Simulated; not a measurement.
BeSiH: results and run times by method

BeSiH has 3 atoms, and is taken here as neutral and with spin multiplicity 4, which need not be its ground state. A run at the CCSD(T)/def2-QZVPP level (136 basis functions) took 4.7 s, on 4 threads of an Arm Neoverse V1. Every run below took under ten seconds.

Neighbour distances: Be–Si 2.08 Å, Si–H 1.49 Å. The geometry need not be a minimum. Single points, computed with an electronic-structure code.

Method          Basis                       Energy (hartree)  Correlation energy (hartree)  Wall time  Hardware                    Notes
LDA             6-31G (24 functions)        −303.26688        –                             0.30 s     1 thread, Arm Neoverse V2   unrestricted
PBE             6-31G (24 functions)        −304.47578        –                             0.45 s     1 thread, Arm Neoverse V2   unrestricted
r²SCAN          6-31G (24 functions)        −304.62391        –                             1.2 s      1 thread, Arm Neoverse V2   unrestricted
HF              6-31G (24 functions)        −304.00397        –                             0.15 s     1 thread, Arm Neoverse V2   unrestricted
B3LYP           6-31G (24 functions)        −304.67820        –                             0.57 s     1 thread, Arm Neoverse V2   unrestricted
PBE0            6-31G (24 functions)        −304.50914        –                             0.63 s     1 thread, Arm Neoverse V2   unrestricted
ωB97M-V         6-31G (24 functions)        −304.61141        –                             3.0 s      1 thread, Arm Neoverse V2   unrestricted
B2PLYP          6-31G (24 functions)        −304.48577        –                             0.57 s     1 thread, Arm Neoverse V2   6 frozen orbitals; unrestricted
MP2             aug-cc-pVDZ (59 functions)  −304.13132        −0.08870                      0.33 s     1 thread, Arm Neoverse V2   5 frozen orbitals; unrestricted; no search from other starts
RPA@PBE         6-31G (24 functions)        −304.10798        −0.11751                      0.54 s     1 thread, Arm Neoverse V2   6 frozen orbitals; unrestricted
SC-NEVPT2(5,5)  6-31G (24 functions)        −304.04703        –                             0.33 s     1 thread, Arm Neoverse V2   frozen core; restricted open-shell
CCSD(T)         6-31G (24 functions)        −304.06529        −0.06132                      0.30 s     1 thread, Arm Neoverse V2   6 frozen orbitals; unrestricted
CCSD(T)         def2-QZVPP (136 functions)  −304.19788        −0.14215                      4.7 s      4 threads, Arm Neoverse V1  6 frozen orbitals; unrestricted
CCSDT           STO-3G (15 functions)       −300.53544        −0.06404                      0.54 s     1 thread, Arm Neoverse V2   6 frozen orbitals; unrestricted
CCSDT(Q)        6-31G (24 functions)        −304.06604        −0.06207                      1.5 s      1 thread, Arm Neoverse V2   6 frozen orbitals; unrestricted
CCSDTQ          6-31G (24 functions)        −304.06603        −0.06206                      9.5 s      1 thread, Arm Neoverse V2   6 frozen orbitals; unrestricted
full CI         6-31G (24 functions)        −304.06603        –                             2.8 s      1 thread, Arm Neoverse V2   6 frozen orbitals; restricted open-shell

No ratio to PBE/6-31G is drawn for the higher levels, because of different hardware or settings or searches for a lower state. CCSDTQ/6-31G lies 0.74 millihartree below CCSD(T)/6-31G.

The CCSD(T)/def2-QZVPP run was launched with:
    dft run in.yaml --threads 4 --pin off --events-out ev --progress --plain --max-ram 9574MiB

Each time is the wall time of a single run on a host shared with other jobs, which makes it rough. The times of the program are those of a development build of December 2026. Unless noted, its times include a search for a lower state from other starts. The results hold for the settings shown, and need not be converged.
